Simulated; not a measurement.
# What PBE and HSE06 cost for BeZn3Se4

The system is a crystal of composition BeZn3Se4. A run at the HSE06 level (8 atoms, 4×4×4 k mesh) finished in 3.0 min, on 4 threads of an Arm Neoverse V2. Every run below took under five minutes.

Cell: 8 atoms, space group I-42m, edges of 6.773 Å, angles of 131.7°, 131.7° and 70.7°, 21.21 Å³ per atom. Single points with forces, stress and bands on a path, run with an electronic-structure code. Settings: no spin polarisation. Each one ran with 4 threads of an Arm Neoverse V2.
- PBE (plane waves to 420 eV with PAW; 6×6×6 mesh; also fields on a grid): 17 s; gap 1.88 eV, pressure 1.9 GPa, largest force 0.147 eV/Å
- r²SCAN (plane waves to 500 eV with PAW; 6×6×6 mesh): 18 s; gap 2.47 eV, pressure 0.0 GPa, largest force 0.001 eV/Å
- HSE06 (plane waves to 420 eV with PAW; 4×4×4 mesh): 3.0 min; gap 2.98 eV, pressure 0.9 GPa, largest force 0.141 eV/Å
- PBE0 (plane waves to 420 eV with PAW; 4×4×4 mesh): 3.1 min; gap 3.61 eV, pressure 0.7 GPa, largest force 0.125 eV/Å

No ratio to PBE is drawn for r²SCAN, HSE06 or PBE0, since the runs differ in settings.

Starting cell: 8 atoms, space group I-42m, edges of 6.838 Å, angles of 131.7°, 131.7° and 70.7°, 21.82 Å³ per atom. Relaxation of cell and atoms, computed with an electronic-structure code. Settings: plane waves to 500 eV with PAW; a 6×6×6 k mesh; no spin polarisation. r²SCAN took 49 s on 4 threads of an Arm Neoverse V2. Result: relaxed volume 21.21 Å³/atom, gap 2.47 eV.

The HSE06 run was launched with `dft run input.yaml --threads 4 --pin off --max-ram 5529MiB --backend cpu --events-out ev --progress --plain --runs-dir out`.

Times are wall-clock times, each measured once on a shared host, where other jobs can slow it. The times of the program are those of a development build of December 2026. Gaps are read on the k mesh, which can miss the band edges. Results belong to these settings; their convergence is not shown here.
